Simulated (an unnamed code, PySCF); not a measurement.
Timings for CH9OPSi2: r²SCAN, CCSD(T) and more

CH9OPSi2 (SMILES C[SiH2]O[SiH2]P) has 14 atoms, and is taken here as neutral and with spin multiplicity 1. A run at the CCSD(T)/def2-SVP level (127 basis functions) needed 20 s in the unnamed code, on 2 threads of an Intel Xeon at 2.7 GHz.

Neighbour distances include: Si–P 2.28 Å, Si–O 1.65 to 1.66 Å, Si–C 1.88 Å, P–H 1.43 Å. Single points, run with the unnamed code. Each one ran with 2 threads of an Intel Xeon at 2.7 GHz.

Method   Basis                       Energy (hartree)  Correlation energy (hartree)  Wall time  Notes
MP2      def2-TZVPP (314 functions)  −1037.58736       −0.81786                      16 s       17 frozen orbitals
CCSD(T)  def2-SVP (127 functions)    −1037.03462       −0.73862                      20 s       17 frozen orbitals

No ratio is drawn from the two times, since the runs differ in settings.

Another geometry was used too. Neighbour distances include: Si–P 2.24 Å, Si–O 1.61 to 1.63 Å, Si–C 1.89 Å, P–H 1.38 Å. TDDFT calculation with polarisability, computed with PySCF 2.14.0 (with in-house routines). Settings: def2-SVPD (187 functions); density fitting; PBE0 (6 singlets and 2 triplets). Result: lowest singlet excitation 6.18 eV, HOMO–LUMO gap 7.39 eV.

Neighbour distances include: Si–P 2.24 Å, Si–O 1.61 to 1.63 Å, Si–C 1.89 Å, P–H 1.38 Å. Single point, computed with the unnamed code. Settings: def2-SVP (127 functions); no search from other starts. r²SCAN-D4 took 3.3 s on 2 threads of an Intel Xeon at 2.7 GHz. Result: energy −1038.64196 hartree.

The CCSD(T)/def2-SVP run was launched with:
    dft run input.yaml --threads 2 --pin off --max-ram 4350MiB --events-out events.jsonl --progress --plain --runs-dir runs

Times are wall-clock times, each measured once on a host shared with other jobs, which makes it rough. The unnamed code was a development build of December 2026, and later builds may differ in speed. Unless noted, its times include a search for a lower state from other starts. The results hold for the settings shown, and need not be converged.
